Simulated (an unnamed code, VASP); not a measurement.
# Rh2PdS4 at 2 levels of theory: results, times and hardware

The system is a crystal of composition Rh2PdS4. A relaxation of cell and atoms at the r²SCAN+rVV10 level (7 atoms, 4×6×4 k mesh) took 37 s in the unnamed code, on 4 threads of an Arm Neoverse V2.

Starting cell: 7 atoms, space group P2/m, edges of 5.941, 3.508 and 5.972 Å, angles of 90°, 108.7° and 90°, 16.84 Å³ per atom. Relaxation of cell and atoms, computed with the unnamed code. Settings: plane waves to 500 eV with PAW; a 4×6×4 k mesh; no spin polarisation. r²SCAN+rVV10 took 37 s on 4 threads of an Arm Neoverse V2. Result: relaxed volume 17.08 Å³/atom, no gap.

The cell is the same as at the start above. Single point with forces, stress and fields on a grid, computed with VASP 6.6.1. Settings: plane waves to 500 eV with PAW (Pd, Rh_pv, S); a 4×6×4 k mesh; no spin polarisation; PBEsol. Result: no gap, pressure −0.1 GPa, largest force 0.006 eV/Å.

The r²SCAN+rVV10 run was launched with `dft run input.yaml --threads 4 --pin off --max-ram 4608MiB --backend cpu --events-out ev --progress --plain --runs-dir out`.

Times are wall-clock times, each measured once on a shared host, where other jobs can slow it. The unnamed code was a development build of December 2026, and later builds may differ in speed. The results hold for the settings shown, and need not be converged.
